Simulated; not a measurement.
# The cost of calculations on Zr3

Zr3 has 3 atoms, and is taken here with a charge of +1 and with spin multiplicity 2. A run at the RPA@PBE/def2-TZVP level (120 basis functions) finished in 53 s, on 2 threads of an Arm Neoverse N1.

Neighbour distances: Zr–Zr 2.65 to 2.68 Å. Single point, run with an electronic-structure code. Settings: def2-TZVP (120 functions); unrestricted; no search from other starts; core potential. RPA@PBE (no frozen orbitals) took 53 s on 2 threads of an Arm Neoverse N1. Result: energy −140.37879 hartree, correlation energy −1.35068 hartree.

⟨S²⟩ of the unrestricted determinant reaches 1.57, against 0.75 for a pure spin state.

Neighbour distances at the start: Zr–Zr 3.29 Å. Geometry optimisation, run with an electronic-structure code. Settings: def2-TZVP (120 functions); unrestricted; no search from other starts; core potential. PBE0-D4 took 2.2 min on 2 threads of an Arm Neoverse N1. Result: energy −140.67433 hartree.

⟨S²⟩ of the unrestricted determinant reaches 2.35, against 0.75 for a pure spin state.

The RPA@PBE run was launched with `dft run in.yaml --threads 2 --pin off --events-out ev --progress --plain --max-ram 4352MiB`.

Each time is the wall time of a single run on a host shared with other jobs, which makes it rough. The times of the program are those of a development build of December 2026. Results belong to these settings; their convergence is not shown here.
